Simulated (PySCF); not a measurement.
# Timings for C4H5FSe: LC-ωPBE, PBE0 and more

C4H5FSe (SMILES FC1=CC[Se]C1) has 11 atoms, and is taken here as neutral and with spin multiplicity 1. An NMR calculation at the PBE0/pcSseg-1 level (151 basis functions) took 16 s in PySCF, on 1 thread of an Arm Neoverse V1. Every run below took under five minutes.

Neighbour distances: C–Se 1.97 to 1.99 Å, C–F 1.35 Å, C–C 1.32 to 1.49 Å, C–H 1.08 to 1.09 Å. NMR calculations with field gradients, run with PySCF 2.14.0 (with in-house routines). Settings: density fitting.

| Method | Basis | Mean C shielding (ppm) | Mean H shielding (ppm) | HOMO–LUMO gap (eV) | Wall time | Hardware | Notes |
| --- | --- | --- | --- | --- | --- | --- | --- |
| LC-ωPBE | Sadlej pVTZ (229 functions) | 115.1 | 28.04 | 10.06 | 73 s | 1 thread, Arm Neoverse N1 | continuum solvent, water |
| PBE0 | pcSseg-1 (151 functions) | 99.7 | 27.59 | 6.24 | 16 s | 1 thread, Arm Neoverse V1 |  |
| X3LYP | cc-pVDZ (122 functions) | 112.1 | 27.90 | 5.99 | 13 s | 1 thread, Arm Neoverse V1 |  |

No ratio to LC-ωPBE is drawn for PBE0/pcSseg-1 or X3LYP/cc-pVDZ, since the runs differ in hardware and settings.

Each time is the wall time of a single run on a host shared with other jobs, which makes it rough. The results hold for the settings shown, and need not be converged.
